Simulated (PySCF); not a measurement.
# C5H8O at 5 levels of theory: results, times and hardware

C5H8O (SMILES C=CCC1CO1) has 14 atoms, and is taken here as neutral and with spin multiplicity 3, which need not be its ground state. A run at the B2PLYP/6-31G* level (100 basis functions) took 78 s in PySCF, on 1 thread of an Arm Neoverse V2. Every run below took under five minutes.

Neighbour distances: C–O 1.42 Å, C–C 1.33 to 1.50 Å, C–H 1.08 to 1.10 Å. Single points, run with PySCF 2.14.0. Settings: unrestricted. Each one ran with 1 thread of an Arm Neoverse V2.

| Method | Basis | Energy (hartree) | Dipole (D) | Wall time | Notes |
| --- | --- | --- | --- | --- | --- |
| HF | 3-21G (70 functions) | −267.13818 | 2.49 | 1.3 s |  |
| B3LYP | 6-31G* (100 functions) | −270.32337 | 1.70 | 75 s |  |
| CAM-B3LYP | 6-31G* (100 functions) | −270.17970 | 1.80 | 1.7 min |  |
| PBE0 | 6-31G* (100 functions) | −270.01167 | 1.75 | 74 s |  |
| B2PLYP | 6-31G* (100 functions) | −270.00992 | – | 78 s | 6 frozen orbitals |

At the same numerical settings on the same kind of machine, B2PLYP/6-31G* took about as long as B3LYP/6-31G*.

The B2PLYP/6-31G* run was launched with `OMP_NUM_THREADS=1 python job.py`.

Each time is the wall time of a single run on a shared host, where other jobs can slow it. Results belong to these settings; their convergence is not shown here.
